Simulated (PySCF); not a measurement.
# What CAM-B3LYP and PBE0 cost for CH10BGeNO

CH10BGeNO (SMILES [BH3-][NH2+]C[O][GeH3]) has 15 atoms, and is taken here as neutral and with spin multiplicity 1. An NMR calculation at the PBE0/pcSseg-1 level (159 basis functions) took 24 s in PySCF, on 1 thread of an Arm Neoverse N1. Every run below took under five minutes.

Neighbour distances include: Ge–O 1.80 Å, C–O 1.38 Å, C–N 1.47 Å, B–N 1.63 Å. NMR calculations, computed with PySCF 2.14.0 (with in-house routines). Settings: density fitting. Hardware for each run: 1 thread of an Arm Neoverse N1.

| Method | Basis | Mean C shielding (ppm) | Mean H shielding (ppm) | HOMO–LUMO gap (eV) | Wall time | Notes |
| --- | --- | --- | --- | --- | --- | --- |
| CAM-B3LYP | pcSseg-2 (347 functions) | 97.3 | 27.78 | 9.40 | 2.2 min |  |
| PBE0 | pcSseg-1 (159 functions) | 103.6 | 27.74 | 8.46 | 24 s | continuum solvent, dimethylsulfoxide |

No ratio is drawn from the two times, since the runs differ in settings.

Times are wall-clock times, each measured once on a shared host, where other jobs can slow it. Results belong to these settings; their convergence is not shown here.
